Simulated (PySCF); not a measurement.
What mPW1PW91 and B3LYP cost for C6H9FO2

C6H9FO2 (SMILES CCC1(F)COCC1=O) has 18 atoms, and is taken here as neutral and with spin multiplicity 1. A run at the B3LYP/def2-SVP level (171 basis functions) took 12 s in PySCF, on 1 thread of an Arm Neoverse V1. Every run below took under a minute.

Neighbour distances: C–F 1.39 Å, C–O 1.20 to 1.41 Å, C–C 1.51 to 1.54 Å, C–H 1.09 to 1.10 Å. NMR calculation, computed with PySCF 2.14.0 (with in-house routines). Settings: pcSseg-1 (198 functions); density fitting; continuum solvent, benzene. mPW1PW91 took 29 s on 1 thread of an Arm Neoverse V1. Result: mean C shielding 100.0 ppm, mean H shielding 28.89 ppm, HOMO–LUMO gap 5.95 eV.

The geometry is the same as above. Single point, computed with PySCF 2.14.0 (with in-house routines). Settings: def2-SVP (171 functions); density fitting; continuum solvent, benzene. B3LYP took 12 s on 1 thread of an Arm Neoverse V1. Result: energy −483.96174 hartree, HOMO–LUMO gap 5.45 eV, dipole 2.60 D.

Times are wall-clock times, each measured once on a shared host, where other jobs can slow it. Results belong to these settings; their convergence is not shown here.
